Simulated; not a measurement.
# The cost of calculations on Al13As14H34

Al13As14H34 has 61 atoms, and is taken here with a charge of +1 and with spin multiplicity 1. A run at the MP2/def2-SVP level (852 basis functions) took 16 s, on one NVIDIA H100 GPU and 11 threads of an AMD EPYC 7R13 (Zen 3), building on an earlier run. Every run below took under a minute.

Neighbour distances: Al–As 2.43 to 2.57 Å, As–H 1.52 to 1.53 Å, Al–H 1.59 to 1.62 Å. Single points, run with an electronic-structure code. Settings: no search from other starts; started from an earlier run. Each one ran with one NVIDIA H100 GPU and 11 threads of an AMD EPYC 7R13 (Zen 3).

| Method | Basis | Energy (hartree) | Correlation energy (hartree) | HOMO–LUMO gap (eV) | Wall time | Notes |
| --- | --- | --- | --- | --- | --- | --- |
| LDA | def2-TZVP (1357 functions) | −34415.16684 | – | 3.41 | 9.0 s | density fitting |
| PBE-D4 | def2-TZVP (1357 functions) | −34468.60753 | – | 3.49 | 16 s | density fitting; also forces |
| r²SCAN-D4 | def2-TZVP (1357 functions) | −34474.60973 | – | 3.87 | 15 s | density fitting; also forces |
| PBE0-D4 | def2-TZVP (1357 functions) | −34469.87769 | – | 5.16 | 19 s | density fitting |
| MP2 | def2-SVP (852 functions) | −34443.49587 | −4.27597 | – | 16 s | 191 frozen orbitals |

No ratio to PBE-D4/def2-TZVP is drawn for r²SCAN-D4/def2-TZVP, PBE0-D4/def2-TZVP or MP2/def2-SVP, because of different settings or a start from an earlier run.

The MP2/def2-SVP run was launched with `dft run in.yaml --threads 11 --pin off --events-out ev --progress --plain --max-ram 174080MiB --backend cuda --devices 0, --max-vram 75GiB`.

Times are wall-clock times, each measured once on a shared host, where other jobs can slow it. The times of the program are those of a development build of December 2026. Results belong to these settings; their convergence is not shown here.
